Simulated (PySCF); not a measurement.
# The cost of calculations on C5H5CeN

C5H5CeN has 12 atoms, and is taken here with a charge of +2 and with spin multiplicity 1. A run at the TPSS level (140 basis functions) finished in 34 s in PySCF, on 4 threads of an Intel Xeon at 2.5 GHz (Skylake/Cascade Lake), building on an earlier run. Every run below took under a minute.

Neighbour distances include: Ce–N 2.53 Å, Ce–C 3.43 Å, C–N 1.35 Å, C–C 1.39 to 1.40 Å. Single points with forces, computed with PySCF 2.14.0. Settings: Ce lcecp-0-SVP with ECP48, N def2-SVP, C def2-SVP, H def2-SVP (140 functions); density fitting; 2 f electrons in the core, outside the multiplicity; started from an earlier run. Each run used 4 threads of an Intel Xeon at 2.5 GHz (Skylake/Cascade Lake).
- revPBE: 22 s; energy −274.23329 hartree, HOMO–LUMO gap 3.42 eV
- TPSS: 34 s; energy −274.32347 hartree, HOMO–LUMO gap 3.65 eV

No cost ratio is given, because of a start from an earlier run.

The TPSS run was launched with `OMP_NUM_THREADS=4 python run.py`.

Each time is the wall time of a single run on a shared host, where other jobs can slow it. The results hold for the settings shown, and need not be converged.
